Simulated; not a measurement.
# Na3SiCSbO7 at 3 levels of theory: results, times and hardware

The system is a periodic cell of composition Na3SiCSbO7. A run at the r²SCAN level (26 atoms, 4×3×3 k mesh) took 49 s, on 1 thread of an AMD EPYC 9R45 (Zen 5). Every run below took under a minute.

Cell: 26 atoms, space group P2_1/m, edges of 5.122, 7.072 and 9.489 Å, angles of 90°, 91° and 90°, 13.22 Å³ per atom. Single points with forces, stress, populations and field gradients, computed with an electronic-structure code. Settings: a 4×3×3 k mesh; no spin polarisation. Each run used 1 thread of an AMD EPYC 9R45 (Zen 5).

| Method | Basis | Gap (eV) | Pressure (GPa) | Largest force (eV/Å) | Wall time |
| --- | --- | --- | --- | --- | --- |
| PBE | PAW, 420 eV | 3.18 | −0.1 | 0.459 | 25 s |
| PBEsol | PAW, 420 eV | 3.11 | −3.0 | 0.685 | 25 s |
| r²SCAN | PAW, 500 eV | 3.55 | −4.3 | 0.898 | 49 s |

No ratio to PBE is drawn for r²SCAN, since the runs differ in settings.

The r²SCAN run was launched with `dft run input.yaml --threads 1 --pin off --max-ram 2560MiB --backend cpu --events-out ev --progress --plain --runs-dir out`.

Each time is the wall time of a single run on a host shared with other jobs, which makes it rough. The program was a development build of December 2026, and later builds may differ in speed. Gaps are read on the k mesh, which can miss the band edges. Results belong to these settings; their convergence is not shown here.
